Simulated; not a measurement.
The cost of calculations on OsO2

The system is a crystal of composition OsO2. A run at the PBE0 level (6 atoms, 4×4×6 k mesh) needed 1.7 min, on 4 threads of an Arm Neoverse V1, building on an earlier run. Every run below took under five minutes.

Starting cell: 6 atoms, space group P4_2/mnm, edges of 4.508, 4.508 and 3.206 Å, angles of 90°, 10.86 Å³ per atom. Relaxations of cell and atoms, run with an electronic-structure code. Settings: an 8×8×12 k mesh; no spin polarisation.

Method      Basis        Relaxed volume (Å³/atom)  Gap (eV)  Wall time  Hardware
PBE-D3(BJ)  PAW, 420 eV  10.73                     none      44 s       1 thread, Arm Neoverse V1
r²SCAN      PAW, 500 eV  10.62                     none      1.9 min    1 thread, Arm Neoverse V2

No ratio is drawn from the two times, since the runs differ in hardware and settings.

Another cell: 6 atoms, space group P4_2/mnm, edges of 4.497, 4.497 and 3.188 Å, angles of 90°, 10.75 Å³ per atom. Single points with forces, stress and populations, computed with an electronic-structure code. Settings: plane waves to 420 eV with PAW; a 4×4×6 k mesh; spin-polarised; started from an earlier run. Each run used 4 threads of an Arm Neoverse V1.

Method  Gap (eV)  Pressure (GPa)  Largest force (eV/Å)  Wall time  Notes
PBE+U   none      7.3             0.019                 4.2 s      U = 2 eV on Os; also fields on a grid
PBE0    1.23      −1.2            0.187                 1.7 min    also DOS

No cost ratio is given, since the runs differ in settings. PBE0 gives a gap of 1.23 eV where PBE+U gives none.

The PBE0 run was launched with:
    dft run input.yaml --threads 4 --pin off --max-ram 8192MiB --backend cpu --events-out ev --progress --plain --runs-dir out

Times are wall-clock times, each measured once on a shared host, where other jobs can slow it. The times of the program are those of a development build of December 2026. With spin, its times can include a search for a lower state. Gaps are read on the k mesh, which can miss the band edges. The results hold for the settings shown, and need not be converged.
